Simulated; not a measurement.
# CH4SZn at 2 levels of theory: results, times and hardware

CH4SZn has 7 atoms, and is taken here as neutral and with spin multiplicity 1. A run at the r²SCAN-D4/def2-SVP level (83 basis functions) finished in 5.4 s, on 1 thread of an AMD EPYC (Zen 3). Every run below took under a minute.

Neighbour distances: Zn–S 2.65 Å, C–S 1.82 Å, S–H 1.36 Å, C–H 1.09 Å. Single points, computed with an electronic-structure code. Each run used 1 thread of an AMD EPYC (Zen 3).
- r²SCAN-D4 (def2-SVP, 83 functions; no search from other starts): 5.4 s; energy −2217.58909 hartree
- HF (STO-3G, 36 functions): 23 s; energy −2190.06154 hartree

No ratio is drawn from the two times, since the runs differ in settings. A busy host probably lengthened the run of HF/STO-3G.

The r²SCAN-D4/def2-SVP run was launched with `dft run input.yaml --threads 1 --pin off --max-ram 2610MiB --events-out events.jsonl --progress --plain --runs-dir runs`.

Each time is the wall time of a single run on a shared host, where other jobs can slow it. The program was a development build of December 2026, and later builds may differ in speed. Unless noted, its times include a search for a lower state from other starts. Results belong to these settings; their convergence is not shown here.
